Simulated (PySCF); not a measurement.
How long does B3LYP take for C12H22O2?

C12H22O2 (SMILES C=CCCCCCCCCC(=O)OC) has 36 atoms, and is taken here as neutral and with spin multiplicity 1. An NMR calculation at the B3LYP/pcSseg-1 level (348 basis functions) needed 5.9 min in PySCF, on 1 thread of an AMD EPYC 9R14 (Zen 4).

Neighbour distances: C–O 1.20 to 1.42 Å, C–C 1.32 to 1.53 Å, C–H 1.08 to 1.09 Å. NMR calculations, run with PySCF 2.14.0 (with in-house routines). Settings: pcSseg-1 (348 functions); density fitting. Each run used 1 thread of an AMD EPYC 9R14 (Zen 4).

Method  Mean C shielding (ppm)  Mean H shielding (ppm)  HOMO–LUMO gap (eV)  Wall time
PBE     114.9                   29.17                   5.45                6.7 min
B3LYP   113.8                   29.42                   7.38                5.9 min
PBE0    120.3                   29.31                   7.85                4.1 min

No ratio to PBE is drawn for B3LYP or PBE0, because of possibly different loads on the hosts. A busy host probably lengthened the runs of PBE, B3LYP and PBE0.

Each time is the wall time of a single run on a host shared with other jobs, which makes it rough. Results belong to these settings; their convergence is not shown here.
